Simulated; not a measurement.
Timings for Zn4S3O: PBE and r²SCAN

The system is a crystal of composition Zn4S3O. A run at the r²SCAN level (8 atoms, 8×8×8 k mesh) finished in 57 s, on 1 thread of an Intel Xeon Platinum 8488C (Sapphire Rapids), building on an earlier run.

Cell: 8 atoms, space group I-42m, edges of 6.387 Å, angles of 131.5°, 131.5° and 71°, 17.88 Å³ per atom. Single points, run with an electronic-structure code. Settings: no spin polarisation.

Method  Basis        k mesh  Gap (eV)  Pressure (GPa)  Largest force (eV/Å)  Wall time  Hardware                                               Notes
PBE     PAW, 420 eV  6×6×6   1.34      0.0             0.007                 4.3 s      4 threads, Arm Neoverse V2                             also forces and stress
r²SCAN  PAW, 500 eV  8×8×8   1.82      –               –                     57 s       1 thread, Intel Xeon Platinum 8488C (Sapphire Rapids)  started from an earlier run; also bands on a path

No cost ratio is given, since the runs differ in hardware and settings.

The r²SCAN run was launched with:
    dft run input.yaml --threads 1 --pin off --max-ram 2560MiB --backend cpu --events-out ev --progress --plain --runs-dir out

Each time is the wall time of a single run on a shared host, where other jobs can slow it. The program was a development build of December 2026, and later builds may differ in speed. Gaps are read on the k mesh, which can miss the band edges. The results hold for the settings shown, and need not be converged.
